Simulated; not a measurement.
The cost of calculations on SnAsH3Te

SnAsH3Te (SMILES [As]1=[TeH][SnH2]1) has 6 atoms, and is taken here as neutral and with spin multiplicity 1. A run at the r²SCAN-D4/def2-SVP level (99 basis functions) took 1.1 s, on 1 thread of an AMD EPYC 9R45 (Zen 5). Every run below took under ten seconds.

Neighbour distances include: Sn–Te 2.94 Å, As–Te 2.40 Å, Sn–As 2.77 Å, Te–H 1.70 Å. Single points, run with an electronic-structure code. Each run used 1 thread of an AMD EPYC 9R45 (Zen 5).

Method     Basis                    Energy (hartree)  Wall time  Notes
r²SCAN-D4  def2-SVP (99 functions)  −2719.86293       1.1 s      no search from other starts; core potential
HF         STO-3G (75 functions)    −14721.38511      0.96 s

No ratio is drawn from the two times, since the runs differ in settings.

The r²SCAN-D4/def2-SVP run was launched with:
    dft run input.yaml --threads 1 --pin off --max-ram 2610MiB --events-out events.jsonl --progress --plain --runs-dir runs

Each time is the wall time of a single run on a shared host, where other jobs can slow it. The times of the program are those of a development build of December 2026. Unless noted, its times include a search for a lower state from other starts. The results hold for the settings shown, and need not be converged.
